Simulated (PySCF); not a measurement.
# C2H11BN2: results and run times by method

C2H11BN2 (SMILES NCC[BH2-][NH3+]) has 16 atoms, and is taken here as neutral and with spin multiplicity 1. An NMR calculation at the B3LYP/pcSseg-1 level (140 basis functions) took 12 s in PySCF, on 1 thread of an Arm Neoverse V1. Every run below took under a minute.

Neighbour distances include: C–N 1.47 Å, C–C 1.53 Å, B–N 1.63 Å, B–C 1.64 Å. NMR calculations, computed with PySCF 2.14.0 (with in-house routines). Settings: pcSseg-1 (140 functions); density fitting. Each run used 1 thread of an Arm Neoverse V1.

| Method | Mean C shielding (ppm) | Mean H shielding (ppm) | HOMO–LUMO gap (eV) | Wall time |
| --- | --- | --- | --- | --- |
| BLYP | 142.1 | 28.73 | 5.30 | 18 s |
| PBE | 148.5 | 28.57 | 5.42 | 19 s |
| B3LYP | 148.2 | 28.83 | 7.09 | 12 s |
| LC-ωPBE | 162.4 | 28.92 | 12.65 | 23 s |
| PBE0 | 155.2 | 28.75 | 7.65 | 12 s |

On like hardware and at like settings, PBE0 took about 0.61 times as long as PBE. A ratio under one can come from fewer iterations or a quieter host.

Times are wall-clock times, each measured once on a host shared with other jobs, which makes it rough. The results hold for the settings shown, and need not be converged.
